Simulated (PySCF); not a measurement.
# Timings for C5H6F2: PBE, B97-2 and more

C5H6F2 (SMILES CC1=C(F)C1(C)F) has 13 atoms, and is taken here as neutral and with spin multiplicity 1. An NMR calculation at the B97-2/pcSseg-1 level (149 basis functions) needed 20 s in PySCF, on 1 thread of an Arm Neoverse N1.

Neighbour distances: C–F 1.31 to 1.39 Å, C–C 1.30 to 1.51 Å, C–H 1.10 Å. NMR calculations, run with PySCF 2.14.0 (with in-house routines). Settings: pcSseg-1 (149 functions); density fitting. Hardware for each run: 1 thread of an Arm Neoverse N1.

| Method | Mean C shielding (ppm) | Mean H shielding (ppm) | HOMO–LUMO gap (eV) | Wall time |
| --- | --- | --- | --- | --- |
| BLYP | 101.7 | 29.62 | 5.97 | 29 s |
| PBE | 107.0 | 29.47 | 6.00 | 28 s |
| B97-2 | 112.4 | 29.62 | 7.99 | 20 s |
| BHandHLYP | 112.1 | 29.65 | 10.56 | 19 s |
| ωB97X-D | 111.4 | 29.64 | 11.97 | 26 s |

With matching settings and hardware, ωB97X-D took about 0.90 times as long as PBE. A ratio under one can come from fewer iterations or a quieter host.

Each time is the wall time of a single run on a shared host, where other jobs can slow it. The results hold for the settings shown, and need not be converged.
